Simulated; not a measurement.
# C3H7BF2O2 at 2 levels of theory: results, times and hardware

C3H7BF2O2 (SMILES CC(B(O)O)C(F)F) has 15 atoms, and is taken here as neutral and with spin multiplicity 3, which need not be its ground state. A run at the PBE0/def2-SVPD level (228 basis functions) took 39 s, on 4 threads of an Arm Neoverse V1.

Neighbour distances include: C–F 1.36 to 1.39 Å, B–O 1.36 Å, C–C 1.51 to 1.54 Å, B–C 1.60 Å. Single point, computed with an electronic-structure code. Settings: def2-SVPD (228 functions); unrestricted. PBE0 took 39 s on 4 threads of an Arm Neoverse V1. Result: energy −492.50988 hartree.

Another geometry was used too. Neighbour distances include: C–F 1.36 to 1.37 Å, B–O 1.34 to 1.35 Å, C–C 1.52 to 1.54 Å, B–C 1.62 Å. Single point, computed with an electronic-structure code. Settings: def2-SVP (147 functions); unrestricted; no search from other starts. r²SCAN-D4 took 5.7 s on 4 threads of an Arm Neoverse V1. Result: energy −492.75224 hartree.

The PBE0/def2-SVPD run was launched with `dft run input.yaml --threads 4 --pin off --max-ram 7830MiB --events-out events.jsonl --progress --plain --runs-dir runs`.

Each time is the wall time of a single run on a host shared with other jobs, which makes it rough. The times of the program are those of a development build of December 2026. Unless noted, its times include a search for a lower state from other starts. The results hold for the settings shown, and need not be converged.
